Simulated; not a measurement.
# C4H8Si at 11 levels of theory: results, times and hardware

C4H8Si (SMILES [SiH3]C1=CCC1) has 13 atoms, and is taken here as neutral and with spin multiplicity 1. A run at the CCSD(T)/def2-TZVPP level (278 basis functions) needed 1.8 min, on 4 threads of an Intel Xeon Platinum 8259CL (Cascade Lake).

Neighbour distances: Si–C 1.85 Å, C–C 1.34 to 1.55 Å, Si–H 1.49 Å, C–H 1.09 Å. Single points, computed with an electronic-structure code. Each one ran with 4 threads of an Intel Xeon Platinum 8259CL (Cascade Lake).

| Method | Basis | Energy (hartree) | Correlation energy (hartree) | HOMO–LUMO gap (eV) | Dipole (D) | Wall time | Notes |
| --- | --- | --- | --- | --- | --- | --- | --- |
| LDA | def2-TZVPP (278 functions) | −444.08527 | – | 4.97 | – | 1.6 s |  |
| revPBE-D4 | def2-TZVPP (278 functions) | −446.66102 | – | 5.05 | – | 2.2 s |  |
| B97M-V | def2-TZVPP (278 functions) | −446.66779 | – | 5.45 | – | 8.0 s |  |
| r²SCAN-D4 | def2-TZVPP (278 functions) | −446.60936 | – | 5.41 | 1.09 | 4.6 s | also forces |
| HSE06-D4 | def2-TZVPP (278 functions) | −446.40918 | – | 6.31 | – | 3.7 s |  |
| PBE0-D4 | def2-TZVPP (278 functions) | −446.42621 | – | 7.09 | – | 3.2 s |  |
| r²SCANh-D4 | def2-TZVPP (278 functions) | −446.60233 | – | 6.18 | – | 4.7 s |  |
| PBE-QIDH | def2-TZVPP (278 functions) | −446.30817 | – | – | – | 6.5 s | 9 frozen orbitals |
| MP2 | def2-QZVPP (538 functions) | −445.91551 | −0.83110 | – | – | 28 s | 9 frozen orbitals |
| RPA@PBE | def2-TZVPP (278 functions) | −446.34927 | −1.33545 | – | – | 5.5 s | 9 frozen orbitals |
| CCSD(T) | def2-TZVPP (278 functions) | −445.93713 | −0.86861 | – | – | 1.8 min | 9 frozen orbitals |

At the same numerical settings on the same kind of machine, PBE-QIDH/def2-TZVPP took about 4.2 times as long as LDA/def2-TZVPP, RPA@PBE/def2-TZVPP about 3.6 times and CCSD(T)/def2-TZVPP about 70 times. No ratio to LDA/def2-TZVPP is drawn for r²SCAN-D4/def2-TZVPP or MP2/def2-QZVPP, since the runs differ in settings.

The CCSD(T)/def2-TZVPP run was launched with `dft run in.yaml --threads 4 --pin off --events-out ev --progress --plain --max-ram 10444MiB`.

Times are wall-clock times, each measured once on a shared host, where other jobs can slow it. The times of the program are those of a development build of December 2026. Unless noted, its times include a search for a lower state from other starts. The results hold for the settings shown, and need not be converged.
